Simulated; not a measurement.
# C5H9FOS at 2 levels of theory: results, times and hardware

C5H9FOS (SMILES O=S1CCCCC1F) has 17 atoms, and is taken here as neutral and with spin multiplicity 1. A run at the r²SCAN-D4/def2-SVP level (161 basis functions) finished in 2.2 s, on 4 threads of an Arm Neoverse V2. Every run below took under ten seconds.

Neighbour distances include: S–O 1.46 Å, C–S 1.85 to 1.90 Å, C–F 1.37 Å, C–C 1.52 to 1.53 Å. Single points, computed with an electronic-structure code. Each one ran with 4 threads of an Arm Neoverse V2.

| Method | Basis | Energy (hartree) | Wall time | Notes |
| --- | --- | --- | --- | --- |
| r²SCAN-D4 | def2-SVP (161 functions) | −768.52354 | 2.2 s | no search from other starts |
| HF | STO-3G (53 functions) | −757.17433 | 0.24 s |  |

No cost ratio is given, since the runs differ in settings.

The r²SCAN-D4/def2-SVP run was launched with `dft run input.yaml --threads 4 --pin off --max-ram 7830MiB --events-out events.jsonl --progress --plain --runs-dir runs`.

Times are wall-clock times, each measured once on a shared host, where other jobs can slow it. The program was a development build of December 2026, and later builds may differ in speed. Unless noted, its times include a search for a lower state from other starts. The results hold for the settings shown, and need not be converged.
